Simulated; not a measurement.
# CHLiOSi at 6 levels of theory: results, times and hardware

CHLiOSi (SMILES [Li][O][Si]#C) has 5 atoms, and is taken here as neutral and with spin multiplicity 1. A run at the CCSD(T)/def2-TZVPP level (137 basis functions) needed 15 s, on 2 threads of an Arm Neoverse V1. Every run below took under a minute.

Neighbour distances: Si–O 1.58 Å, Si–C 1.65 Å, Li–O 1.64 Å, C–H 1.08 Å. Single points, run with an electronic-structure code. Settings: def2-TZVPP (137 functions). Hardware for each run: 2 threads of an Arm Neoverse V1.

| Method | Energy (hartree) | Correlation energy (hartree) | HOMO–LUMO gap (eV) | Wall time | Notes |
| --- | --- | --- | --- | --- | --- |
| PBE-D4 | −410.65899 | – | – | 1.7 s |  |
| r²SCAN-D4 | −410.86217 | – | – | 3.2 s |  |
| B3LYP-D4 | −410.98572 | – | – | 1.9 s |  |
| PBE0-D4 | −410.67836 | – | 3.17 | 1.7 s |  |
| ωB97M-V | −410.88825 | – | – | 7.0 s |  |
| CCSD(T) | −410.28137 | −0.59758 | – | 15 s | 7 frozen orbitals |

On like hardware and at like settings, r²SCAN-D4 took about 1.8 times as long as PBE-D4, ωB97M-V about 4.1 times and CCSD(T) about 8.5 times.

The CCSD(T) run was launched with `dft run in.yaml --threads 2 --pin off --events-out ev --progress --plain --max-ram 4352MiB`.

Each time is the wall time of a single run on a shared host, where other jobs can slow it. The times of the program are those of a development build of December 2026. Unless noted, its times include a search for a lower state from other starts. Results belong to these settings; their convergence is not shown here.
